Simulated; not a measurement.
Timings for C3H4BrNSSi: r²SCAN, CCSD(T) and more

C3H4BrNSSi (SMILES [SiH3]c1ncc(Br)s1) has 11 atoms, and is taken here as neutral and with spin multiplicity 1. A run at the CCSD(T)/def2-SVP level (144 basis functions) needed 66 s, on 2 threads of an Arm Neoverse V1. Every run below took under five minutes.

Neighbour distances include: C–Br 1.86 Å, C–S 1.72 to 1.75 Å, Si–C 1.88 Å, C–N 1.31 to 1.36 Å. Single points, computed with an electronic-structure code. Hardware for each run: 2 threads of an Arm Neoverse V1.

Method   Basis                       Energy (hartree)  Correlation energy (hartree)  Wall time  Notes
MP2      def2-TZVPP (312 functions)  −3430.55986       −1.24567                      22 s       23 frozen orbitals
CCSD(T)  def2-SVP (144 functions)    −3429.65579       −1.09444                      66 s       23 frozen orbitals

No ratio is drawn from the two times, since the runs differ in settings.

Another geometry was used too. Neighbour distances include: C–Br 1.87 Å, C–S 1.73 to 1.76 Å, Si–C 1.88 Å, C–N 1.29 to 1.34 Å. Single point, computed with an electronic-structure code. Settings: def2-SVP (144 functions); no search from other starts. r²SCAN-D4 took 4.5 s on 2 threads of an Arm Neoverse V1. Result: energy −3432.48800 hartree, HOMO–LUMO gap 4.23 eV.

The CCSD(T)/def2-SVP run was launched with:
    dft run input.yaml --threads 2 --pin off --max-ram 5220MiB --events-out events.jsonl --progress --plain --runs-dir runs

Each time is the wall time of a single run on a host shared with other jobs, which makes it rough. The times of the program are those of a development build of December 2026. Unless noted, its times include a search for a lower state from other starts. The results hold for the settings shown, and need not be converged.
